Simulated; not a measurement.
# The cost of calculations on C2H6O3W

C2H6O3W has 12 atoms, and is taken here with a charge of +1 and with spin multiplicity 2. A run at the PBE-QIDH/def2-SVPD level (192 basis functions) needed 14 s, on 4 threads of an AMD EPYC 9R45 (Zen 5). Every run below took under five minutes.

Neighbour distances: W–O 1.71 to 1.86 Å, W–C 2.11 Å, C–O 1.40 Å, C–H 1.10 Å. Single point, run with an electronic-structure code. Settings: def2-SVPD (192 functions); unrestricted; core potential. PBE0 took 62 s on 2 threads of an Arm Neoverse V1. Result: energy −371.77302 hartree.

Another geometry was used too. Neighbour distances: W–O 1.56 to 2.08 Å, W–C 2.02 Å, C–O 1.21 Å, C–H 0.92 to 1.12 Å. No bond of normal length joins C2H4O3W, H and H, which come within 1.50 Å. The geometry need not be a minimum. Single point with forces, computed with an electronic-structure code. Settings: def2-SVPD (192 functions); unrestricted; core potential. PBE-QIDH (5 frozen orbitals) took 14 s on 4 threads of an AMD EPYC 9R45 (Zen 5). Result: energy −371.26894 hartree.

The PBE-QIDH run was launched with `dft run in.yaml --threads 4 --pin off --events-out ev --progress --plain --max-ram 11315MiB`.

Each time is the wall time of a single run on a host shared with other jobs, which makes it rough. The program was a development build of December 2026, and later builds may differ in speed. Unless noted, its times include a search for a lower state from other starts. The results hold for the settings shown, and need not be converged.
